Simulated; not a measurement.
# MoOBr3: results and run times by method

MoOBr3 has 5 atoms, and is taken here as neutral and with spin multiplicity 2. A run at the RPA@PBE/def2-TZVP level (215 basis functions) finished in 14 s, on 4 threads of an Arm Neoverse V1, building on an earlier run. Every run below took under a minute.

Neighbour distances: Mo–Br 2.42 Å, Mo–O 1.67 Å. Single points, computed with an electronic-structure code. Settings: unrestricted; no search from other starts. Each one ran with 4 threads of an Arm Neoverse V1.

| Method | Basis | Energy (hartree) | Correlation energy (hartree) | Dipole (D) | Wall time | Notes |
| --- | --- | --- | --- | --- | --- | --- |
| PBE-D4 | def2-TZVP (215 functions) | −7864.96042 | – | – | 6.5 s | core potential; started from an earlier run |
| revPBE-D4 | def2-TZVP (215 functions) | −7865.54217 | – | – | 7.0 s | core potential; started from an earlier run |
| r²SCAN-D4 | def2-TZVP (215 functions) | −7866.11148 | – | – | 17 s | core potential; started from an earlier run |
| HF | STO-3G (86 functions) | −11644.07894 | – | – | 3.2 s |  |
| CAM-B3LYP-D4 | def2-TZVP (215 functions) | −7866.43626 | – | – | 21 s | core potential; started from an earlier run |
| PBE0-D4 | def2-TZVP (215 functions) | −7865.15584 | – | 0.93 | 18 s | core potential; started from an earlier run; also forces |
| ωB97X-V | def2-TZVP (215 functions) | −7865.34271 | – | – | 42 s | core potential; started from an earlier run |
| MP2 | def2-TZVP (215 functions) | −7861.34855 | −1.52033 | – | 19 s | 28 frozen orbitals; core potential; started from an earlier run |
| RPA@PBE | def2-TZVP (215 functions) | −7861.90608 | −2.18384 | – | 14 s | 28 frozen orbitals; core potential; started from an earlier run |

No ratio to PBE-D4/def2-TZVP is drawn for the higher levels, because of different settings or a start from an earlier run. ⟨S²⟩ of the unrestricted determinant reaches 1.33, against 0.75 for a pure spin state.

The RPA@PBE/def2-TZVP run was launched with `dft run in.yaml --threads 4 --pin off --events-out ev --progress --plain --max-ram 4787MiB`.

Each time is the wall time of a single run on a shared host, where other jobs can slow it. The program was a development build of December 2026, and later builds may differ in speed. Results belong to these settings; their convergence is not shown here.
